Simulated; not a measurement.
# C2H8OSiZn at 2 levels of theory: results, times and hardware

C2H8OSiZn has 13 atoms, and is taken here as neutral and with spin multiplicity 1. A run at the r²SCAN-D4/def2-SVP level (131 basis functions) finished in 3.6 s, on 2 threads of an Arm Neoverse V1. Every run below took under ten seconds.

Neighbour distances include: Zn–Si 2.74 Å, Si–O 1.65 Å, Si–C 1.91 Å, Si–H 1.46 Å. Single points, computed with an electronic-structure code. Each one ran with 2 threads of an Arm Neoverse V1.
- r²SCAN-D4 (def2-SVP, 131 functions; no search from other starts): 3.6 s; energy −2224.56907 hartree
- HF (STO-3G, 50 functions): 2.7 s; energy −2196.09513 hartree

No cost ratio is given, since the runs differ in settings.

The r²SCAN-D4/def2-SVP run was launched with `dft run input.yaml --threads 2 --pin off --max-ram 4350MiB --events-out events.jsonl --progress --plain --runs-dir runs`.

Times are wall-clock times, each measured once on a shared host, where other jobs can slow it. The program was a development build of December 2026, and later builds may differ in speed. Unless noted, its times include a search for a lower state from other starts. The results hold for the settings shown, and need not be converged.
